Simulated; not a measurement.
# NaSi at 10 levels of theory: results, times and hardware

NaSi has 2 atoms, and is taken here with a charge of +1 and with spin multiplicity 1. A run at the CCSD(T)/def2-QZVPP level (128 basis functions) finished in 4.9 s, on 1 thread of an Arm Neoverse V2. Every run below took under five minutes.

Neighbour distances: Na–Si 2.77 Å. Single points, computed with an electronic-structure code. Settings: def2-QZVPP (128 functions). Each run used 1 thread of an Arm Neoverse V2.

| Method | Energy (hartree) | Correlation energy (hartree) | Wall time | Notes |
| --- | --- | --- | --- | --- |
| BLYP | −451.49422 | – | 31 s | unrestricted |
| PBE | −451.21792 | – | 25 s | unrestricted |
| B97M-V | −451.35944 | – | 77 s | unrestricted |
| r²SCAN | −451.42228 | – | 55 s | unrestricted |
| HF | −450.54051 | – | 11 s | unrestricted |
| B3LYP | −451.51651 | – | 22 s | unrestricted |
| PBE0 | −451.25847 | – | 14 s | unrestricted |
| ωB97M-V | −451.44517 | – | 53 s | unrestricted |
| B2PLYP | −451.24690 | – | 22 s | 10 frozen orbitals; unrestricted |
| CCSD(T) | −450.61083 | −0.10320 | 4.9 s | 10 frozen orbitals |

No ratio to PBE is drawn for the higher levels, because of different settings or searches for a lower state. ⟨S²⟩ of the unrestricted determinant reaches 1.00, against 0.00 for a pure spin state.

The CCSD(T) run was launched with `dft run in.yaml --threads 1 --pin off --events-out ev --progress --plain --max-ram 2393MiB`.

Each time is the wall time of a single run on a host shared with other jobs, which makes it rough. The times of the program are those of a development build of December 2026. Unless noted, its times include a search for a lower state from other starts. The results hold for the settings shown, and need not be converged.
